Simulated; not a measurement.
# How long does r²SCAN take for PbO?

The system is a crystal of composition PbO. A run at the r²SCAN level (2 atoms, 12×12×10 k mesh) finished in 8.3 s, on 2 threads of an Arm Neoverse V2. Every run below took under ten seconds.

Cell: 2 atoms, space group P-6m2, edges of 3.568, 3.568 and 3.295 Å, angles of 90°, 90° and 120°, 18.16 Å³ per atom. Single points with forces, stress and populations, computed with an electronic-structure code. Settings: a 12×12×10 k mesh; no spin polarisation. Each one ran with 2 threads of an Arm Neoverse V2.
- LDA (plane waves to 420 eV with PAW): 3.2 s; no gap, pressure −7.4 GPa
- PBEsol (plane waves to 420 eV with PAW): 3.2 s; no gap, pressure −4.4 GPa
- r²SCAN (plane waves to 500 eV with PAW; also fields on a grid): 8.3 s; gap 0.29 eV, pressure −2.9 GPa

No ratio to LDA is drawn for r²SCAN, since the runs differ in settings.

The r²SCAN run was launched with `dft run input.yaml --threads 2 --pin off --max-ram 2662MiB --backend cpu --events-out ev --progress --plain --runs-dir out`.

Each time is the wall time of a single run on a shared host, where other jobs can slow it. The times of the program are those of a development build of December 2026. Gaps are read on the k mesh, which can miss the band edges. The results hold for the settings shown, and need not be converged.
